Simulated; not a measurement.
# Timings for SiNH2: PBE, CCSDT(Q) and more

SiNH2 has 4 atoms, and is taken here with a charge of +1 and with spin multiplicity 5, which need not be its ground state. A run at the CCSDT(Q)/cc-pVTZ level (92 basis functions) needed 13 s, on one NVIDIA H100 GPU and 2 threads of an AMD EPYC 7R13 (Zen 3). Every run below took under a minute.

Neighbour distances: Si–N 1.85 Å, Si–H 1.47 Å. Single points, computed with an electronic-structure code.

| Method | Basis | Energy (hartree) | Correlation energy (hartree) | Wall time | Hardware | Notes |
| --- | --- | --- | --- | --- | --- | --- |
| PBE | cc-pVTZ (92 functions) | −344.63732 | – | 5.5 s | 1 × NVIDIA H100 + 2 threads, AMD EPYC 7R13 (Zen 3) | unrestricted |
| r²SCAN | cc-pVTZ (92 functions) | −344.80919 | – | 6.0 s | 1 × NVIDIA H100 + 2 threads, AMD EPYC 7R13 (Zen 3) | unrestricted |
| HF | cc-pVTZ (92 functions) | −344.08177 | – | 0.91 s | 1 thread, AMD EPYC 7R13 (Zen 3) | unrestricted |
| B3LYP | cc-pVTZ (92 functions) | −344.87482 | – | 4.5 s | 1 × NVIDIA H100 + 2 threads, AMD EPYC 7R13 (Zen 3) | unrestricted |
| PBE0 | cc-pVTZ (92 functions) | −344.67138 | – | 6.0 s | 1 × NVIDIA H100 + 2 threads, AMD EPYC 7R13 (Zen 3) | unrestricted |
| ωB97M-V | cc-pVTZ (92 functions) | −344.80984 | – | 4.4 s | 1 × NVIDIA H100 + 2 threads, AMD EPYC 7R13 (Zen 3) | unrestricted |
| B2PLYP | cc-pVTZ (92 functions) | −344.69198 | – | 3.8 s | 1 × NVIDIA H100 + 2 threads, AMD EPYC 7R13 (Zen 3) | 6 frozen orbitals; unrestricted |
| MP2 | def2-mTZVP (47 functions) | −344.25291 | −0.18498 | 1.8 s | 1 thread, Arm Neoverse V1 | no frozen orbitals; unrestricted; also forces |
| RPA@PBE | cc-pVTZ (92 functions) | −344.46205 | −0.42246 | 9.5 s | 1 × NVIDIA H100 + 2 threads, AMD EPYC 7R13 (Zen 3) | 6 frozen orbitals; unrestricted |
| CCSD(T) | cc-pVTZ (92 functions) | −344.31088 | −0.22910 | 14 s | 1 × NVIDIA H100 + 2 threads, AMD EPYC 7R13 (Zen 3) | 6 frozen orbitals; unrestricted |
| CCSD(T) | def2-QZVPP (187 functions) | −344.33336 | −0.24133 | 17 s | 4 threads, Arm Neoverse V2 | 6 frozen orbitals; unrestricted |
| CCSDT(Q) | cc-pVTZ (92 functions) | −344.31260 | −0.23081 | 13 s | 1 × NVIDIA H100 + 2 threads, AMD EPYC 7R13 (Zen 3) | 6 frozen orbitals; unrestricted |
| CCSDTQ | 6-31G (26 functions) | −344.08806 | −0.09644 | 47 s | 1 × NVIDIA H100 + 2 threads, AMD EPYC 7R13 (Zen 3) | 6 frozen orbitals; unrestricted |
| full CI | 6-31G (26 functions) | −344.08799 | – | 35 s | 1 × NVIDIA H100 + 2 threads, AMD EPYC 7R13 (Zen 3) | 6 frozen orbitals; restricted open-shell |

No ratio to PBE/cc-pVTZ is drawn for the higher levels, because of different hardware or settings or searches for a lower state. CCSDT(Q)/cc-pVTZ lies 1.72 millihartree below CCSD(T)/cc-pVTZ.

The CCSDT(Q)/cc-pVTZ run was launched with `dft run in.yaml --threads 2 --pin off --events-out ev --progress --plain --max-ram 16896MiB --backend cuda --devices 0, --max-vram 18GiB`.

Each time is the wall time of a single run on a host shared with other jobs, which makes it rough. Other jobs may have used the GPU too. The program was a development build of December 2026, and later builds may differ in speed. Unless noted, its times include a search for a lower state from other starts. The results hold for the settings shown, and need not be converged.
